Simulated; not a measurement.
# How long does PBE0 take for Si3H4?

Si3H4 (SMILES [SiH][SiH]=[SiH2]) has 7 atoms, and is taken here as neutral and with spin multiplicity 1. A geometry optimisation at the PBE0-D4/def2-SVP level (74 basis functions) finished in 30 s, on 1 thread of an Intel Xeon Platinum 8488C (Sapphire Rapids). Every run below took under a minute.

Neighbour distances: Si–Si 2.21 to 2.22 Å, Si–H 1.46 to 1.51 Å. Single points, run with an electronic-structure code. Each run used 2 threads of an Arm Neoverse V1.
- r²SCAN-D4 (def2-SVP, 74 functions; no search from other starts): 1.3 s; energy −870.40914 hartree
- HF (STO-3G, 31 functions): 0.10 s; energy −858.94307 hartree

No ratio is drawn from the two times, since the runs differ in settings.

Neighbour distances at the start: Si–Si 2.18 to 2.28 Å, Si–H 1.44 to 1.52 Å. Geometry optimisation, computed with an electronic-structure code. Settings: def2-SVP (74 functions). PBE0-D4 took 30 s on 1 thread of an Intel Xeon Platinum 8488C (Sapphire Rapids). Result: energy −870.14666 hartree, dipole 1.60 D.

The PBE0-D4/def2-SVP run was launched with `dft run input.yaml --threads 1 --pin off --max-ram 2048MiB --backend cpu --events-out ev --progress --plain --runs-dir out`.

Times are wall-clock times, each measured once on a shared host, where other jobs can slow it. The program was a development build of December 2026, and later builds may differ in speed. Unless noted, its times include a search for a lower state from other starts. The results hold for the settings shown, and need not be converged.
